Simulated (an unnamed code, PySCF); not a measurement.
# CH3F5OW: results and run times by method

CH3F5OW has 11 atoms, and is taken here as neutral and with spin multiplicity 1. A run at the CCSD(T)/def2-SVP level (145 basis functions) needed 4.9 s in the unnamed code, on one NVIDIA H100 GPU and 2 threads of an AMD EPYC 7R13 (Zen 3), building on an earlier run.

Neighbour distances: W–F 1.86 to 1.87 Å, W–O 1.83 Å, C–O 1.40 Å, C–H 1.10 Å. Single points, run with the unnamed code. Settings: no search from other starts; core potential; started from an earlier run. Hardware for each run: one NVIDIA H100 GPU and 2 threads of an AMD EPYC 7R13 (Zen 3).

| Method | Basis | Energy (hartree) | Correlation energy (hartree) | HOMO–LUMO gap (eV) | Dipole (D) | Wall time | Notes |
| --- | --- | --- | --- | --- | --- | --- | --- |
| LDA | def2-TZVP (275 functions) | −677.87205 | – | 4.20 | – | 2.9 s |  |
| PBE-D4 | def2-TZVP (275 functions) | −681.48078 | – | 4.25 | – | 2.5 s |  |
| r²SCAN-D4 | def2-TZVP (275 functions) | −681.80892 | – | 4.58 | – | 2.8 s |  |
| B3LYP-D4 | def2-TZVP (275 functions) | −682.04714 | – | 6.01 | – | 3.0 s |  |
| LC-ωPBE | def2-TZVP (275 functions) | −681.68159 | – | 11.52 | – | 3.4 s |  |
| PBE0-D4 | def2-TZVP (275 functions) | −681.39229 | – | 6.48 | 4.73 | 3.9 s | also forces |
| MP2 | def2-TZVP (275 functions) | −680.66321 | −2.10919 | – | – | 3.4 s | 7 frozen orbitals |
| RPA@PBE | def2-TZVP (275 functions) | −681.49705 | −3.10457 | – | – | 4.6 s | 7 frozen orbitals |
| CCSD(T) | def2-SVP (145 functions) | −679.43398 | −1.67944 | – | – | 4.9 s | 7 frozen orbitals |

No ratio to PBE-D4/def2-TZVP is drawn for the higher levels, because of different settings or a start from an earlier run.

Another geometry was used too. Neighbour distances: W–F 1.85 Å, W–O 1.81 Å, C–O 1.40 Å, C–H 1.09 Å. Single points, run with PySCF 2.14.0. Settings: density fitting; core potential. Each one ran with 2 threads of an Intel Xeon Platinum 8488C (Sapphire Rapids).

| Method | Basis | Energy (hartree) | Correlation energy (hartree) | HOMO–LUMO gap (eV) | Dipole (D) | Notes |
| --- | --- | --- | --- | --- | --- | --- |
| PBE-D4 | def2-TZVPP (315 functions) | −681.48882 | – | 4.57 | 4.86 |  |
| r²SCAN-D4 | def2-TZVPP (315 functions) | −681.82019 | – | 4.93 | 4.97 |  |
| ωB97M-V | def2-TZVPP (315 functions) | −681.75897 | – | 11.41 | 4.91 |  |
| PBE-QIDH | def2-TZVPP (315 functions) | −681.20764 | – | – | – | 8 frozen orbitals |
| MP2 | def2-TZVPP (315 functions) | −680.71069 | −2.13483 | – | – | 8 frozen orbitals |
| CCSD(T) | def2-SVP (145 functions) | −679.41786 | −1.65923 | – | – | 8 frozen orbitals |

The CCSD(T)/def2-SVP (unnamed code) run was launched with `dft run in.yaml --threads 2 --pin off --events-out ev --progress --plain --max-ram 31744MiB --backend cuda --devices 0, --max-vram 18GiB`.

Each time is the wall time of a single run on a shared host, where other jobs can slow it. Other jobs may have used the GPU too. The unnamed code was a development build of December 2026, and later builds may differ in speed. The results hold for the settings shown, and need not be converged.
